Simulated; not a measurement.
# How long does r²SCAN take for C3H3N?

C3H3N (SMILES C=C1C=N1) has 7 atoms, and is taken here as neutral and with spin multiplicity 1. A run at the r²SCAN-D4/def2-SVP level (71 basis functions) needed 3.6 s, on 1 thread of an AMD EPYC (Zen 3). Every run below took under ten seconds.

Neighbour distances: C–N 1.28 to 1.45 Å, C–C 1.30 to 1.40 Å, C–H 1.06 to 1.08 Å. Single points, run with an electronic-structure code. Each run used 1 thread of an AMD EPYC (Zen 3).

| Method | Basis | Energy (hartree) | Wall time | Notes |
| --- | --- | --- | --- | --- |
| r²SCAN-D4 | def2-SVP (71 functions) | −170.52235 | 3.6 s | no search from other starts |
| HF | STO-3G (23 functions) | −167.52983 | 0.48 s |  |

No cost ratio is given, since the runs differ in settings.

The r²SCAN-D4/def2-SVP run was launched with `dft run input.yaml --threads 1 --pin off --max-ram 2610MiB --events-out events.jsonl --progress --plain --runs-dir runs`.

Times are wall-clock times, each measured once on a shared host, where other jobs can slow it. The times of the program are those of a development build of December 2026. Unless noted, its times include a search for a lower state from other starts. The results hold for the settings shown, and need not be converged.
